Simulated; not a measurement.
# What PBE and PBE0 cost for B2H2F4

B2H2F4 has 8 atoms, and is taken here with a charge of +1 and with spin multiplicity 2. A run at the PBE0-D4/def2-TZVP level (198 basis functions) took 3.1 s, on 4 threads of an Arm Neoverse V2, building on an earlier run. Every run below took under ten seconds.

Neighbour distances: B–F 1.33 Å, B–B 1.80 Å, B–H 1.36 Å. Single points, run with an electronic-structure code. Settings: def2-TZVP (198 functions); unrestricted; no search from other starts; started from an earlier run. Hardware for each run: 4 threads of an Arm Neoverse V2.

| Method | Energy (hartree) | Wall time |
| --- | --- | --- |
| PBE-D4 | −449.77521 | 2.2 s |
| r²SCAN-D4 | −450.03031 | 4.7 s |
| PBE0-D4 | −449.76065 | 3.1 s |

No ratio to PBE-D4 is drawn for r²SCAN-D4 or PBE0-D4, because of a start from an earlier run.

The PBE0-D4 run was launched with `dft run in.yaml --threads 4 --pin off --events-out ev --progress --plain --max-ram 3916MiB`.

Times are wall-clock times, each measured once on a shared host, where other jobs can slow it. The program was a development build of December 2026, and later builds may differ in speed. Results belong to these settings; their convergence is not shown here.
